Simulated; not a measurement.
Timings for InSiNH3OF: r²SCAN, CCSD(T) and more

InSiNH3OF has 8 atoms, and is taken here as neutral and with spin multiplicity 1. A run at the CCSD(T)/def2-SVP level (101 basis functions) took 13 s, on 2 threads of an Intel Xeon Platinum 8259CL (Cascade Lake).

Neighbour distances include: In–Si 3.14 Å, In–O 2.14 Å, Si–F 1.63 Å, Si–O 1.61 Å. Single points, run with an electronic-structure code. Settings: core potential. Hardware for each run: 2 threads of an Intel Xeon Platinum 8259CL (Cascade Lake).

Method   Basis                       Energy (hartree)  Correlation energy (hartree)  HOMO–LUMO gap (eV)  Dipole (D)  Wall time  Notes
PBE0     def2-TZVPD (243 functions)  −711.21312        –                             5.51                3.64        14 s       also forces
MP2      def2-TZVPP (227 functions)  −710.06295        −1.09213                      –                   –           8.7 s      12 frozen orbitals
CCSD(T)  def2-SVP (101 functions)    −709.31093        −0.75203                      –                   –           13 s       12 frozen orbitals

No ratio to PBE0/def2-TZVPD is drawn for MP2/def2-TZVPP or CCSD(T)/def2-SVP, since the runs differ in settings.

Another geometry was used too. Neighbour distances include: In–Si 2.87 Å, In–O 2.33 Å, Si–F 1.66 Å, Si–O 1.56 Å. Single point, computed with an electronic-structure code. Settings: def2-SVP (101 functions); no search from other starts; core potential. r²SCAN-D4 took 2.2 s on 2 threads of an Intel Xeon Platinum 8259CL (Cascade Lake). Result: energy −711.09331 hartree, HOMO–LUMO gap 4.42 eV.

The CCSD(T)/def2-SVP run was launched with:
    dft run input.yaml --threads 2 --pin off --max-ram 4350MiB --events-out events.jsonl --progress --plain --runs-dir runs

Times are wall-clock times, each measured once on a host shared with other jobs, which makes it rough. The program was a development build of December 2026, and later builds may differ in speed. Unless noted, its times include a search for a lower state from other starts. The results hold for the settings shown, and need not be converged.
